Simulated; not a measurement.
# C3H4N2O: results and run times by method

C3H4N2O (SMILES Nc1cnco1) has 10 atoms, and is taken here as neutral and with spin multiplicity 1. A run at the CCSD(T)/def2-SVP level (104 basis functions) took 12 s, on 2 threads of an Intel Xeon at 2.7 GHz.

Neighbour distances include: C–O 1.37 to 1.38 Å, C–N 1.30 to 1.39 Å, C–C 1.38 Å, N–H 1.02 Å. Single points, run with an electronic-structure code. Hardware for each run: 2 threads of an Intel Xeon at 2.7 GHz.
- MP2 (def2-TZVPP, 242 functions; 6 frozen orbitals): 8.7 s; energy −300.89182 hartree, correlation energy −1.11174 hartree
- CCSD(T) (def2-SVP, 104 functions; 6 frozen orbitals): 12 s; energy −300.39505 hartree, correlation energy −0.96250 hartree

No ratio is drawn from the two times, since the runs differ in settings.

Another geometry was used too. Neighbour distances include: C–O 1.35 Å, C–N 1.29 to 1.38 Å, C–C 1.37 Å, N–H 1.01 Å. Single point, run with an electronic-structure code. Settings: def2-SVP (104 functions); no search from other starts. r²SCAN-D4 took 1.2 s on 2 threads of an Intel Xeon at 2.7 GHz. Result: energy −301.04511 hartree.

The CCSD(T)/def2-SVP run was launched with `dft run input.yaml --threads 2 --pin off --max-ram 4350MiB --events-out events.jsonl --progress --plain --runs-dir runs`.

Each time is the wall time of a single run on a shared host, where other jobs can slow it. The times of the program are those of a development build of December 2026. Unless noted, its times include a search for a lower state from other starts. The results hold for the settings shown, and need not be converged.
